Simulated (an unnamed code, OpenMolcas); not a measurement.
# The cost of calculations on BiCl2F

BiCl2F (SMILES [F][Bi]([Cl])[Cl]) has 4 atoms, and is taken here as neutral and with spin multiplicity 1. A geometry optimisation at the B3LYP-D4/def2-SVPD level (109 basis functions) took 53 s in the unnamed code, on 1 thread of an Arm Neoverse N1.

Neighbour distances: Bi–Cl 2.46 Å, Bi–F 2.06 Å. Single points with forces, computed with OpenMolcas 26.06. Settings: core potential. Each run used 1 thread of an Intel Xeon Platinum 8488C (Sapphire Rapids).

| Method | Basis | Energy (hartree) | HOMO–LUMO gap (eV) | Dipole (D) |
| --- | --- | --- | --- | --- |
| PBE | def2-SVP (76 functions) | −1234.16884 | 4.48 | 4.56 |
| r²SCAN | def2-SVPD (109 functions) | −1234.64485 | 5.03 | 4.83 |
| HF | def2-SVP (76 functions) | −1231.70499 | 12.45 | 5.90 |
| PBE0 | def2-SVP (76 functions) | −1234.20807 | 6.57 | 5.04 |
| TPSSh | def2-SVP (76 functions) | −1234.57048 | 5.51 | 4.93 |

On like hardware and at like settings, PBE0/def2-SVP took about as long as PBE/def2-SVP. No ratio to PBE/def2-SVP is drawn for r²SCAN/def2-SVPD, since the runs differ in settings.

Neighbour distances at the start: Bi–Cl 2.49 Å, Bi–F 2.07 Å. Geometry optimisations, run with the unnamed code. Settings: def2-SVPD (109 functions); core potential. Hardware for each run: 1 thread of an Arm Neoverse N1.

| Method | Energy (hartree) | Dipole (D) | Wall time |
| --- | --- | --- | --- |
| LDA | −1230.76044 | 4.10 | 21 s |
| HF | −1231.74027 | 5.07 | 34 s |
| B3LYP-D4 | −1234.75174 | 4.55 | 53 s |

No ratio to LDA is drawn for B3LYP-D4, because of possibly different numbers of steps.

The B3LYP-D4/def2-SVPD run was launched with `dft run input.yaml --threads 1 --pin off --max-ram 2560MiB --backend cpu --events-out ev --progress --plain --runs-dir out`.

Each time is the wall time of a single run on a shared host, where other jobs can slow it. The unnamed code was a development build of December 2026, and later builds may differ in speed. Unless noted, its times include a search for a lower state from other starts. The results hold for the settings shown, and need not be converged.
